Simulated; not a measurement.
# What PBE and r²SCAN cost for Li2ZnBr4

The system is a periodic cell of composition Li2ZnBr4. A run at the r²SCAN level (28 atoms, 2×4×5 k mesh) finished in 6.5 min, on 1 thread of an Arm Neoverse V1.

Cell: 28 atoms, space group Pnma, edges of 13.557, 7.852 and 6.443 Å, angles of 90°, 24.49 Å³ per atom. Single points with forces, stress, populations, fields on a grid and field gradients, run with an electronic-structure code. Settings: a 2×4×5 k mesh; no spin polarisation. Hardware for each run: 1 thread of an Arm Neoverse V1.

| Method | Basis | Gap (eV) | Pressure (GPa) | Largest force (eV/Å) | Wall time |
| --- | --- | --- | --- | --- | --- |
| PBE | PAW, 420 eV | 3.86 | 1.2 | 0.124 | 3.8 min |
| r²SCAN | PAW, 500 eV | 4.51 | 0.2 | 0.050 | 6.5 min |

No ratio is drawn from the two times, since the runs differ in settings.

The r²SCAN run was launched with `dft run input.yaml --threads 1 --pin off --max-ram 2560MiB --backend cpu --events-out ev --progress --plain --runs-dir out`.

Each time is the wall time of a single run on a shared host, where other jobs can slow it. The times of the program are those of a development build of December 2026. Gaps are read on the k mesh, which can miss the band edges. Results belong to these settings; their convergence is not shown here.
